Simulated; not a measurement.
# Timings for La7Al8O24: PBE, HSE06 and more

The system is a supercell of composition La7Al8O24 with a charge of −2 per cell. A run at the HSE06 level (39 atoms, 1×1×1 shifted k mesh) took 3.5 min, on 8 threads of an Arm Neoverse V1.

Cell: 39 atoms, edges of 5.395, 10.789 and 10.789 Å, angles of 60.2°, 11.44 Å³ per atom. Single points with forces, computed with an electronic-structure code. Settings: spin-polarised; total moment held. Hardware for each run: 8 threads of an Arm Neoverse V1.
- LDA (plane waves to 420 eV with PAW (an earlier set); 1×1×1 shifted mesh): 13 s; gap 0.05 eV, largest force 0.232 eV/Å, net moment 1.00 μB
- PBE (plane waves to 420 eV with PAW (an earlier set); 2×2×2 shifted mesh): 43 s; gap 0.09 eV, largest force 0.112 eV/Å, net moment 1.00 μB
- r²SCAN (plane waves to 500 eV with PAW (an earlier set); 1×1×1 shifted mesh): 29 s; gap 0.16 eV, largest force 0.225 eV/Å, net moment 1.00 μB
- HSE06 (plane waves to 420 eV with PAW (an earlier set); 1×1×1 shifted mesh): 3.5 min; gap 0.84 eV, largest force 1.068 eV/Å, net moment 1.00 μB

No ratio to PBE is drawn for r²SCAN or HSE06, since the runs differ in settings. From LDA to HSE06 the gap goes from 0.05 to 0.84 eV. At one k point in this cell, the results of HSE06 may be off.

The HSE06 run was launched with `dft run input.yaml --threads 8 --pin off --max-ram 18841MiB --backend cpu --events-out ev --progress --plain --runs-dir out`.

Each time is the wall time of a single run on a host shared with other jobs, which makes it rough. The program was a development build of December 2026, and later builds may differ in speed. With spin, its times can include a search for a lower state. Gaps lie between the cell's highest filled and lowest empty level on the k mesh. The 1×1×1 and 2×2×2 meshes are coarse, and a denser one would cost more. Results belong to these settings; their convergence is not shown here.
